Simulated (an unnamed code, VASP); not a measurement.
# What PBE and r²SCAN cost for HfTeSe4

The system is a crystal of composition HfTeSe4. A relaxation of cell and atoms at the r²SCAN+rVV10 level (6 atoms, 6×6×4 k mesh) finished in 31 min in VASP, with 1 MPI rank on an AMD EPYC (Zen 5).

Starting cell: 6 atoms, space group P4/mmm, edges of 4.641, 4.641 and 6.692 Å, angles of 90°, 24.03 Å³ per atom. Relaxation of cell and atoms, computed with VASP 6.6.1. Settings: plane waves to 550 eV with PAW (Hf_pv, Se, Te); a 6×6×4 k mesh; no spin polarisation. r²SCAN+rVV10 took 31 min with 1 MPI rank on an AMD EPYC (Zen 5). Result: relaxed volume 24.50 Å³/atom, no gap.

The time of r²SCAN+rVV10 includes a first relaxation with PBE, which took 4.1 min.

Starting cell: 6 atoms, space group P4/mmm, edges of 7.131, 7.131 and 3.439 Å, angles of 90°, 29.14 Å³ per atom. Relaxation of cell and atoms, computed with the unnamed code. Settings: plane waves to 420 eV with PAW; a 6×6×12 k mesh; no spin polarisation; PBE. Result: relaxed volume 29.12 Å³/atom, no gap.

Each step of the r²SCAN+rVV10 run was launched with `mpirun -np 1 vasp_std > vasp.out`.

Times are wall-clock times, each measured once on a host shared with other jobs, which makes it rough. The unnamed code was a development build of December 2026. The results hold for the settings shown, and need not be converged.
